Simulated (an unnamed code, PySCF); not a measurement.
# What PBE and CCSD(T) cost for Si2H3O4Cl3

Si2H3O4Cl3 has 12 atoms, and is taken here as neutral and with spin multiplicity 1.

Neighbour distances: Si–Cl 2.03 to 2.06 Å, Si–O 1.62 to 1.68 Å, O–H 0.96 Å. Single points, computed with the unnamed code. Settings: def2-TZVPP.

| Method | Energy (hartree) | Dipole (D) | Wall time | Hardware | Notes |
| --- | --- | --- | --- | --- | --- |
| LDA | −2254.04520 | 0.95 | 2.9 s | 8 threads, Intel Xeon Platinum 8259CL (Cascade Lake) | also forces |
| PBE-D4 | −2261.77267 | 0.92 | 4.3 s | 8 threads, Intel Xeon Platinum 8259CL (Cascade Lake) | also forces |
| B97M-V | −2262.34518 | 0.94 | 10 s | 8 threads, Intel Xeon Platinum 8259CL (Cascade Lake) | also forces |
| r²SCAN-D4 | −2262.66546 | 0.95 | 5.6 s | 8 threads, Intel Xeon Platinum 8259CL (Cascade Lake) | also forces |
| B3LYP-D4 | −2263.03913 | 0.96 | 10 s | 8 threads, Intel Xeon Platinum 8259CL (Cascade Lake) | also forces |
| PBE0-D4 | −2261.93699 | 0.95 | 9.6 s | 8 threads, Intel Xeon Platinum 8259CL (Cascade Lake) | also forces |
| ωB97M-V | −2262.77053 | 0.96 | 16 s | 8 threads, Intel Xeon Platinum 8259CL (Cascade Lake) | also forces |
| PBE-QIDH | −2261.47686 | – | 11 s | 8 threads, Intel Xeon Platinum 8259CL (Cascade Lake) |  |
| MP2 | −2259.96334 | – | 10 s | 8 threads, Intel Xeon Platinum 8259CL (Cascade Lake) |  |
| CCSD(T) | −2260.08619 | – | 14 s | 1 × NVIDIA H100 + 2 threads, AMD EPYC 7R13 (Zen 3) |  |

On like hardware and at like settings, r²SCAN-D4 took about 1.3 times as long as PBE-D4, and ωB97M-V about 3.7 times. No ratio to PBE-D4 is drawn for PBE-QIDH, MP2 or CCSD(T), since the runs differ in hardware or settings.

Neighbour distances: Si–Cl 2.03 to 2.06 Å, Si–O 1.62 to 1.68 Å, O–H 0.96 Å. Single points, run with PySCF 2.14.0. Settings: density fitting. Each run used 4 threads of an Intel Xeon 6975P-C (Granite Rapids).

| Method | Basis | Energy (hartree) | Correlation energy (hartree) | HOMO–LUMO gap (eV) | Dipole (D) | Notes |
| --- | --- | --- | --- | --- | --- | --- |
| PBE-D4 | def2-TZVPP (376 functions) | −2261.77272 | – | 6.36 | 0.93 |  |
| r²SCAN-D4 | def2-TZVPP (376 functions) | −2262.66565 | – | 7.19 | 0.95 |  |
| ωB97M-V | def2-TZVPP (376 functions) | −2262.77050 | – | 13.23 | 0.96 |  |
| PBE-QIDH | def2-TZVPP (376 functions) | −2261.47658 | – | – | – | 29 frozen orbitals |
| MP2 | def2-TZVPP (376 functions) | −2259.96272 | −1.73444 | – | – | 29 frozen orbitals |
| CCSD(T) | def2-SVP (161 functions) | −2258.52310 | −1.39012 | – | – | 29 frozen orbitals |

The CCSD(T)/def2-SVP run was launched with `python input.py`.

Times are wall-clock times, each measured once on a host shared with other jobs, which makes it rough. Other jobs may have used the GPU too. The times of the unnamed code are those of a development build of December 2026. Unless noted, its times include a search for a lower state from other starts. Results belong to these settings; their convergence is not shown here.
